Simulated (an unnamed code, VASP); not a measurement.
How long does r²SCAN take for Na5Li3S4?

The system is a periodic cell of composition Na5Li3S4. A run at the r²SCAN level (96 atoms, 1×1×1 shifted k mesh) needed 11 s in the unnamed code, on one NVIDIA H100 GPU and 4 threads of an AMD EPYC 7R13 (Zen 3).

Cell: 96 atoms, space group P1, edges of 12.473 Å, angles of 90°, 20.21 Å³ per atom. Single point with forces, populations and analysis of states, computed with the unnamed code. Settings: plane waves to 500 eV with PAW; a 1×1×1 shifted k mesh; no spin polarisation; symmetry off. r²SCAN took 11 s on one NVIDIA H100 GPU and 4 threads of an AMD EPYC 7R13 (Zen 3). Result: gap 3.96 eV, largest force 0.072 eV/Å.

The cell is the same as above. Single point with forces and stress, run with VASP 6.6.1. Settings: plane waves to 880 eV with PAW (Li_sv, Na_pv, S); a 1×1×1 shifted k mesh; no spin polarisation; symmetry off; PBEsol with 4 MPI ranks on an Intel Xeon Platinum 8488C (Sapphire Rapids). Result: gap 3.29 eV, pressure 0.1 GPa, largest force 0.030 eV/Å.

A busy host probably lengthened the run of PBEsol.

The r²SCAN run was launched with:
    dft run in.yaml --threads 4 --pin off --max-ram 42750MiB --runs-dir r --events-out ev --progress --plain --backend cuda --devices 0, --max-vram 37GiB

Times are wall-clock times, each measured once on a shared host, where other jobs can slow it. Other jobs may have used the GPU too. The times of the unnamed code are those of a development build of December 2026. Gaps are read on the k mesh, which can miss the band edges. The results hold for the settings shown, and need not be converged.
